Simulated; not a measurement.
C4H13O5Ta at 10 levels of theory: results, times and hardware

C4H13O5Ta has 23 atoms, and is taken here as neutral and with spin multiplicity 1. A run at the CCSD(T)/def2-TZVP level (387 basis functions) took 67 s, on one NVIDIA H100 GPU and 4 threads of an AMD EPYC 7R13 (Zen 3). Every run below took under five minutes.

Neighbour distances: Ta–O 1.90 to 1.95 Å, C–O 1.38 to 1.39 Å, O–H 0.96 Å, C–H 1.10 to 1.11 Å. Single points, run with an electronic-structure code. Settings: core potential. Each run used one NVIDIA H100 GPU and 4 threads of an AMD EPYC 7R13 (Zen 3).

Method     Basis                      Energy (hartree)  Dipole (D)  Wall time  Notes
LDA        def2-TZVPP                 −589.57704        0.37        3.1 s      also forces
PBE-D4     def2-TZVPP                 −593.29271        0.32        3.0 s      also forces
B97M-V     def2-TZVPP                 −593.75565        0.27        4.9 s      also forces
r²SCAN-D4  def2-TZVPP                 −593.62028        0.31        3.5 s      also forces
B3LYP-D4   def2-TZVPP                 −593.92113        0.32        3.7 s      also forces
PBE0-D4    def2-TZVPP                 −593.25789        0.32        3.6 s      also forces
ωB97M-V    def2-TZVPP                 −593.56524        0.30        5.4 s      also forces
PBE-QIDH   def2-TZVPP                 −593.07249        –           3.8 s
MP2        def2-TZVPP                 −592.48159        –           2.5 s
CCSD(T)    def2-TZVP (387 functions)  −592.52104        –           67 s

No ratio to PBE-D4/def2-TZVPP is drawn for the higher levels, because of different settings or a GPU on a shared host.

Each time is the wall time of a single run on a host shared with other jobs, which makes it rough. Other jobs may have used the GPU too. The program was a development build of December 2026, and later builds may differ in speed. Unless noted, its times include a search for a lower state from other starts. The results hold for the settings shown, and need not be converged.
